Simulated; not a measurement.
# Timings for ZrTl2Sb2: PBEsol and r²SCAN

The system is a crystal of composition ZrTl2Sb2. A relaxation of cell and atoms at the r²SCAN+rVV10 level (5 atoms, 6×6×6 k mesh) needed 1.9 min, on 2 threads of an Arm Neoverse V2.

Starting cell: 5 atoms, space group R-3m, edges of 11.041 Å, angles of 21.5°, 31.67 Å³ per atom. Relaxation of cell and atoms, run with an electronic-structure code. Settings: plane waves to 500 eV with PAW; a 6×6×6 k mesh; no spin polarisation. r²SCAN+rVV10 took 1.9 min on 2 threads of an Arm Neoverse V2. Result: relaxed volume 32.65 Å³/atom, no gap.

Starting cell: 10 atoms, space group P1, edges of 21.927, 10.949 and 10.954 Å, angles of 21.2°, 21.3° and 21.4°, 30.40 Å³ per atom. Relaxation of cell and atoms, computed with an electronic-structure code. Settings: plane waves to 420 eV with PAW; a 4×6×6 k mesh; no spin polarisation. PBEsol took 23 min on 2 threads of an Arm Neoverse V2. Result: relaxed volume 29.26 Å³/atom, no gap.

The r²SCAN+rVV10 run was launched with `dft run input.yaml --threads 2 --pin off --max-ram 2211MiB --backend cpu --events-out ev --progress --plain --runs-dir out`.

Times are wall-clock times, each measured once on a shared host, where other jobs can slow it. The program was a development build of December 2026, and later builds may differ in speed. Results belong to these settings; their convergence is not shown here.
